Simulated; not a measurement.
Timings for Si2H2SeF2: BLYP, CCSD(T) and more

Si2H2SeF2 (SMILES F[SiH]1[Se][SiH]1F) has 7 atoms, and is taken here as neutral and with spin multiplicity 1. A run at the CCSD(T)/def2-TZVPP level (222 basis functions) finished in 2.5 min, on 4 threads of an Arm Neoverse V2. Every run below took under five minutes.

Neighbour distances: Si–Se 2.28 Å, Si–Si 2.24 Å, Si–F 1.59 Å, Si–H 1.48 Å. Single points, computed with an electronic-structure code. Hardware for each run: 4 threads of an Arm Neoverse V2.

Method     Basis                       Energy (hartree)  Correlation energy (hartree)  HOMO–LUMO gap (eV)  Dipole (D)  Wall time  Notes
BLYP-D4    def2-TZVPP (222 functions)  −3181.72921       –                             4.36                –           2.0 s
revPBE-D4  def2-TZVPP (222 functions)  −3181.32455       –                             4.36                –           2.1 s
B97M-V     def2-TZVPP (222 functions)  −3181.04238       –                             4.77                –           9.0 s
r²SCAN-D4  def2-TZVPP (222 functions)  −3181.55993       –                             4.79                1.93        5.0 s      also forces
HSE06-D4   def2-TZVPP (222 functions)  −3180.97112       –                             5.45                –           3.9 s
LC-ωPBE    def2-TZVPP (222 functions)  −3181.07030       –                             10.83               –           2.8 s
PBE0-D4    def2-TZVPP (222 functions)  −3180.98919       –                             6.22                –           3.6 s
B2PLYP     def2-TZVPP (222 functions)  −3180.97606       –                             –                   –           6.0 s      21 frozen orbitals
MP2        def2-QZVPP (403 functions)  −3179.46155       −1.36498                      –                   –           19 s       21 frozen orbitals
RPA@PBE    def2-TZVPP (222 functions)  −3179.48432       −1.54199                      –                   –           5.5 s      21 frozen orbitals
CCSD(T)    def2-TZVPP (222 functions)  −3179.07211       −1.05037                      –                   –           2.5 min    21 frozen orbitals

With matching settings and hardware, B2PLYP/def2-TZVPP took about 2.9 times as long as BLYP-D4/def2-TZVPP, RPA@PBE/def2-TZVPP about 2.7 times and CCSD(T)/def2-TZVPP about 74 times. No ratio to BLYP-D4/def2-TZVPP is drawn for r²SCAN-D4/def2-TZVPP or MP2/def2-QZVPP, since the runs differ in settings.

Times are wall-clock times, each measured once on a shared host, where other jobs can slow it. The times of the program are those of a development build of December 2026. Unless noted, its times include a search for a lower state from other starts. Results belong to these settings; their convergence is not shown here.
